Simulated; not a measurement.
# The cost of calculations on Mg2Si3N

The system is a crystal of composition Mg2Si3N. A run at the r²SCAN level (6 atoms, 12×12×4 k mesh) finished in 23 s, on 1 thread of an Arm Neoverse V2. Every run below took under five minutes.

Cell: 6 atoms, space group P-3m1, edges of 3.218, 3.218 and 10.209 Å, angles of 90°, 90° and 120°, 15.26 Å³ per atom. Single points with forces and stress, computed with an electronic-structure code. Settings: a 12×12×4 k mesh; no spin polarisation. Each one ran with 1 thread of an Arm Neoverse V2.

| Method | Basis | Gap (eV) | Pressure (GPa) | Largest force (eV/Å) | Wall time | Notes |
| --- | --- | --- | --- | --- | --- | --- |
| PBE | PAW, 420 eV | none | 0.0 | 0.004 | 68 s | also bands on a path, DOS, Bader charges, populations and fields on a grid |
| r²SCAN | PAW, 500 eV | none | −1.6 | 0.216 | 23 s |  |

No ratio is drawn from the two times, since the runs differ in settings.

The r²SCAN run was launched with `dft run input.yaml --threads 1 --pin off --max-ram 2560MiB --backend cpu --events-out ev --progress --plain --runs-dir out`.

Each time is the wall time of a single run on a host shared with other jobs, which makes it rough. The times of the program are those of a development build of December 2026. Results belong to these settings; their convergence is not shown here.
